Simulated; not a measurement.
# What HF and r²SCAN cost for GaN2H4F

GaN2H4F has 8 atoms, and is taken here as neutral and with spin multiplicity 1. A run at the r²SCAN-D4/def2-SVP level (94 basis functions) finished in 1.7 s, on 2 threads of an Arm Neoverse V1. Every run below took under ten seconds.

Neighbour distances: Ga–F 1.85 Å, N–N 1.43 Å, N–H 1.02 Å. No bond of normal length joins GaF and N2H4, which come within 2.27 Å. Single points, run with an electronic-structure code. Hardware for each run: 2 threads of an Arm Neoverse V1.

| Method | Basis | Energy (hartree) | Wall time | Notes |
| --- | --- | --- | --- | --- |
| r²SCAN-D4 | def2-SVP (94 functions) | −2136.10327 | 1.7 s | no search from other starts |
| HF | STO-3G (37 functions) | −2108.62045 | 0.71 s |  |

No cost ratio is given, since the runs differ in settings.

The r²SCAN-D4/def2-SVP run was launched with `dft run input.yaml --threads 2 --pin off --max-ram 4350MiB --events-out events.jsonl --progress --plain --runs-dir runs`.

Times are wall-clock times, each measured once on a shared host, where other jobs can slow it. The program was a development build of December 2026, and later builds may differ in speed. Unless noted, its times include a search for a lower state from other starts. The results hold for the settings shown, and need not be converged.
